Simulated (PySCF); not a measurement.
How long does B2PLYP take for C4H7N?

C4H7N (SMILES CC1=CC1N) has 12 atoms, and is taken here as neutral and with spin multiplicity 1. A run at the B2PLYP/def2-SVPD level (156 basis functions) finished in 96 s in PySCF, on 1 thread of an Intel Xeon at 2.5 GHz (Skylake/Cascade Lake).

Neighbour distances: C–N 1.44 Å, C–C 1.30 to 1.50 Å, N–H 1.01 to 1.02 Å, C–H 1.06 to 1.10 Å. Single points, run with PySCF 2.14.0. Each one ran with 1 thread of an Intel Xeon at 2.5 GHz (Skylake/Cascade Lake).

Method  Basis                      Energy (hartree)  HOMO–LUMO gap (eV)  Dipole (D)  Wall time  Notes
HF      def2-SVP (105 functions)   −209.74235        14.14               0.98        26 s       also forces
B3LYP   6-31G* (89 functions)      −211.28811        6.72                0.96        75 s       Cartesian functions; also forces
PBE0    def2-SVP (105 functions)   −210.88960        7.04                0.90        78 s       also forces
B2PLYP  6-31G* (84 functions)      −211.03110        –                   –           45 s       5 frozen orbitals
B2PLYP  def2-SVPD (156 functions)  −210.92463        –                   –           96 s       5 frozen orbitals

At the same numerical settings on the same kind of machine, PBE0/def2-SVP took about 3.0 times as long as HF/def2-SVP. No ratio to HF/def2-SVP is drawn for B3LYP/6-31G*, B2PLYP/6-31G* or B2PLYP/def2-SVPD, since the runs differ in settings.

The B2PLYP/def2-SVPD run was launched with:
    OMP_NUM_THREADS=1 python calc.py

Each time is the wall time of a single run on a shared host, where other jobs can slow it. The results hold for the settings shown, and need not be converged.
